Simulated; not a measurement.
# CH8Si3: results and run times by method

CH8Si3 (SMILES [SiH3][SiH]1C[SiH2]1) has 12 atoms, and is taken here as neutral and with spin multiplicity 1. A run at the CCSD(T)/def2-TZVPP level (269 basis functions) finished in 78 s, on 4 threads of an Arm Neoverse V2.

Neighbour distances: Si–Si 2.25 to 2.32 Å, Si–C 1.89 to 1.91 Å, Si–H 1.48 to 1.49 Å, C–H 1.09 Å. Single points, run with an electronic-structure code. Hardware for each run: 4 threads of an Arm Neoverse V2.

| Method | Basis | Energy (hartree) | Correlation energy (hartree) | HOMO–LUMO gap (eV) | Dipole (D) | Wall time | Notes |
| --- | --- | --- | --- | --- | --- | --- | --- |
| LDA | def2-TZVPP (269 functions) | −907.49215 | – | 4.33 | – | 1.1 s |  |
| BLYP-D4 | def2-TZVPP (269 functions) | −911.37136 | – | 4.41 | – | 1.9 s |  |
| B97M-V | def2-TZVPP (269 functions) | −911.18077 | – | 4.72 | – | 8.0 s |  |
| r²SCAN-D4 | def2-TZVPP (269 functions) | −911.29297 | – | 4.83 | 0.50 | 4.3 s | also forces |
| BHLYP-D4 | def2-TZVPP (269 functions) | −911.37897 | – | 7.93 | – | 2.9 s |  |
| HSE06-D4 | def2-TZVPP (269 functions) | −910.96378 | – | 5.42 | – | 3.1 s |  |
| PBE0-D4 | def2-TZVPP (269 functions) | −910.98733 | – | 6.17 | – | 2.7 s |  |
| B2PLYP | def2-TZVPP (269 functions) | −910.98408 | – | – | – | 4.6 s | 16 frozen orbitals |
| MP2 | def2-QZVPP (507 functions) | −909.93299 | −0.58422 | – | – | 18 s | 16 frozen orbitals |
| RPA@PBE | def2-TZVPP (269 functions) | −910.29368 | −1.03260 | – | – | 4.2 s | 16 frozen orbitals |
| CCSD(T) | def2-TZVPP (269 functions) | −909.95842 | −0.63793 | – | – | 78 s | 16 frozen orbitals |

At the same numerical settings on the same kind of machine, B2PLYP/def2-TZVPP took about 4.0 times as long as LDA/def2-TZVPP, RPA@PBE/def2-TZVPP about 3.6 times and CCSD(T)/def2-TZVPP about 67 times. No ratio to LDA/def2-TZVPP is drawn for r²SCAN-D4/def2-TZVPP or MP2/def2-QZVPP, since the runs differ in settings.

The CCSD(T)/def2-TZVPP run was launched with `dft run in.yaml --threads 4 --pin off --events-out ev --progress --plain --max-ram 10444MiB`.

Each time is the wall time of a single run on a host shared with other jobs, which makes it rough. The times of the program are those of a development build of December 2026. Unless noted, its times include a search for a lower state from other starts. Results belong to these settings; their convergence is not shown here.
